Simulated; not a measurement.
C4H14N2Si: results and run times by method

C4H14N2Si has 21 atoms, and is taken here as neutral and with spin multiplicity 1. A run at the RPA@PBE/def2-TZVP level (307 basis functions) finished in 14 s, on 4 threads of an Arm Neoverse V1, building on an earlier run. Every run below took under a minute.

Neighbour distances include: Si–N 1.74 Å, C–N 1.45 Å, C–C 1.53 Å, Si–H 1.52 Å. Single points, computed with an electronic-structure code. Settings: no search from other starts. Hardware for each run: 4 threads of an Arm Neoverse V1.

Method     Basis                      Energy (hartree)  Correlation energy (hartree)  HOMO–LUMO gap (eV)  Dipole (D)  Wall time  Notes
LDA        def2-TZVP (307 functions)  −556.41200        –                             5.19                –           2.5 s      started from an earlier run
PBE-D4     def2-TZVP (307 functions)  −559.50082        –                             5.33                1.13        5.5 s      started from an earlier run; also forces
r²SCAN-D4  def2-TZVP (307 functions)  −559.81470        –                             6.07                –           8.0 s      started from an earlier run
HF         STO-3G (53 functions)      −550.89495        –                             20.19               –           0.25 s
LC-ωPBE    def2-TZVP (307 functions)  −559.75400        –                             12.31               –           5.5 s      started from an earlier run
PBE0-D4    def2-TZVP (307 functions)  −559.56673        –                             7.48                –           8.0 s      started from an earlier run
ωB97M-V    def2-TZVP (307 functions)  −559.83557        –                             11.33               –           20 s       started from an earlier run
MP2        def2-TZVP (307 functions)  −558.82516        −1.21644                      –                   –           8.0 s      11 frozen orbitals; started from an earlier run
RPA@PBE    def2-TZVP (307 functions)  −559.56967        −2.03731                      –                   –           14 s       11 frozen orbitals; started from an earlier run

No ratio to PBE-D4/def2-TZVP is drawn for the higher levels, since the runs differ in settings.

The RPA@PBE/def2-TZVP run was launched with:
    dft run in.yaml --threads 4 --pin off --events-out ev --progress --plain --max-ram 4787MiB

Each time is the wall time of a single run on a host shared with other jobs, which makes it rough. The program was a development build of December 2026, and later builds may differ in speed. The results hold for the settings shown, and need not be converged.
